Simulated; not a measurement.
# What r²SCAN and PBE0 cost for AlGeSiH3

AlGeSiH3 (SMILES [AlH]1[SiH2][Ge]1) has 6 atoms, and is taken here as neutral and with spin multiplicity 3, which need not be its ground state. A run at the PBE0/def2-TZVPD level (167 basis functions) finished in 48 s, on 1 thread of an AMD EPYC (Zen 3). Every run below took under a minute.

Neighbour distances include: Ge–Si 2.50 Å, Al–Ge 2.40 Å, Al–Si 2.46 Å, Si–H 1.49 Å. Single points, run with an electronic-structure code. Settings: unrestricted. Hardware for each run: 1 thread of an AMD EPYC (Zen 3).

| Method | Basis | Energy (hartree) | Wall time | Notes |
| --- | --- | --- | --- | --- |
| r²SCAN-D4 | def2-SVP (83 functions) | −2610.17592 | 11 s | no search from other starts |
| HF | STO-3G (39 functions) | −2577.98008 | 4.5 s |  |

No ratio is drawn from the two times, since the runs differ in settings. A busy host probably lengthened the run of HF/STO-3G.

Another geometry was used too. Neighbour distances include: Ge–Si 2.33 Å, Al–Ge 2.47 Å, Al–Si 2.47 Å, Si–H 1.51 to 1.58 Å. Single point, computed with an electronic-structure code. Settings: def2-TZVPD (167 functions); unrestricted. PBE0 took 48 s on 1 thread of an AMD EPYC (Zen 3). Result: energy −2610.12793 hartree.

The PBE0/def2-TZVPD run was launched with `dft run input.yaml --threads 1 --pin off --max-ram 2610MiB --events-out events.jsonl --progress --plain --runs-dir runs`.

Times are wall-clock times, each measured once on a shared host, where other jobs can slow it. The times of the program are those of a development build of December 2026. Unless noted, its times include a search for a lower state from other starts. The results hold for the settings shown, and need not be converged.
